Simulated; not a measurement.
Al14N14H34 at 2 levels of theory: results, times and hardware

Al14N14H34 has 62 atoms, and is taken here with a charge of −1 and with spin multiplicity 2. A run at the PBE0-D4/def2-SVP level (618 basis functions) took 20 s, on one NVIDIA H100 GPU and 2 threads of an AMD EPYC 7R13 (Zen 3). Every run below took under a minute.

Neighbour distances: Al–Al 2.96 to 3.01 Å, Al–N 1.89 to 2.00 Å, Al–H 1.60 to 1.64 Å, N–H 1.03 to 1.04 Å. Single points, run with an electronic-structure code. Settings: def2-SVP (618 functions); unrestricted; no search from other starts; density fitting. Each run used one NVIDIA H100 GPU and 2 threads of an AMD EPYC 7R13 (Zen 3).

Method   Energy (hartree)  Wall time  Notes
PBE-D4   −4178.05704       14 s       started from an earlier run
PBE0-D4  −4178.48132       20 s

No ratio is drawn from the two times, since the runs differ in settings. The highest filled level lies above zero in at least one run, where the extra charge is then held only by the finite basis.

The PBE0-D4 run was launched with:
    dft run in.yaml --threads 2 --pin off --events-out ev --progress --plain --max-ram 22528MiB --backend cuda --devices 0, --max-vram 18GiB

Times are wall-clock times, each measured once on a host shared with other jobs, which makes it rough. Other jobs may have used the GPU too. The program was a development build of December 2026, and later builds may differ in speed. The results hold for the settings shown, and need not be converged.
